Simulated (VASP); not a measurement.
# Ba3SrNb2O9: results and run times by method

The system is a crystal of composition Ba3SrNb2O9. A run at the r²SCAN level (15 atoms, 4×4×3 k mesh) took 14 min in VASP, with 1 MPI rank on an AMD EPYC 7R13 (Zen 3).

Cell: 15 atoms, space group P-3m1, edges of 6.049, 6.049 and 7.699 Å, angles of 90°, 90° and 120°, 16.27 Å³ per atom. Single points with forces, stress and field gradients, computed with VASP 6.6.1. Settings: a 4×4×3 k mesh; no spin polarisation. Each run used 1 MPI rank on an AMD EPYC 7R13 (Zen 3).
- PBE+U (plane waves to 520 eV with PAW (Ba_sv, Nb_sv, O, Sr_sv); U = 8 eV on Nb): 3.8 min; gap 3.59 eV, pressure 0.6 GPa, largest force 0.765 eV/Å
- r²SCAN (plane waves to 580 eV with PAW (Ba_sv, Nb_sv, O, Sr_sv)): 14 min; gap 3.22 eV, pressure −5.0 GPa, largest force 0.876 eV/Å

No ratio is drawn from the two times, since the runs differ in settings. The forces show that the atoms are well away from equilibrium. The time of r²SCAN includes a first step with PBE, which took 3.1 min. A busy host probably lengthened the run of PBE+U.

Each step of the r²SCAN run was launched with `mpirun -np 1 vasp_std > vasp.out`.

Times are wall-clock times, each measured once on a host shared with other jobs, which makes it rough. Gaps are read on the k mesh, which can miss the band edges. The results hold for the settings shown, and need not be converged.
